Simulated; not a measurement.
# What PBEsol and HSE06 cost for Li62CaO32

The system is a supercell of composition Li62CaO32 with a charge of −1 per cell. A run at the HSE06 level (95 atoms, 1×1×1 shifted k mesh) needed 22 s, on one NVIDIA GB200 GPU and 8 threads of an Arm Neoverse V2.

Cell: 95 atoms, edges of 9.160 Å, angles of 90°, 8.09 Å³ per atom. Single point with forces, populations and analysis of states, computed with an electronic-structure code. Settings: plane waves to 420 eV with PAW; a 1×1×1 shifted k mesh; spin-polarised; symmetry off. HSE06 took 22 s on one NVIDIA GB200 GPU and 8 threads of an Arm Neoverse V2. Result: gap 1.80 eV, largest force 0.212 eV/Å, net moment 1.00 μB.

Starting cell: 95 atoms, edges of 9.160 Å, angles of 90°, 8.09 Å³ per atom. Its atoms' positions may differ from those above. Relaxation of the atoms, run with an electronic-structure code. Further output: populations. Settings: plane waves to 420 eV with PAW; a 1×1×1 shifted k mesh; spin-polarised; symmetry off. PBEsol took 9.9 s on one NVIDIA GB200 GPU and 8 threads of an Arm Neoverse V2. Result: gap 0.59 eV, net moment 1.00 μB.

The HSE06 run was launched with `dft run in.yaml --threads 8 --pin off --max-ram 118750MiB --runs-dir r --events-out ev --progress --plain --backend cuda --devices 0, --max-vram 170GiB`.

Each time is the wall time of a single run on a host shared with other jobs, which makes it rough. Other jobs may have used the GPU too. The program was a development build of December 2026, and later builds may differ in speed. With spin, its times can include a search for a lower state. Gaps lie between the cell's highest filled and lowest empty level on the k mesh. Some runs may not have reached the lowest state. Results belong to these settings; their convergence is not shown here.
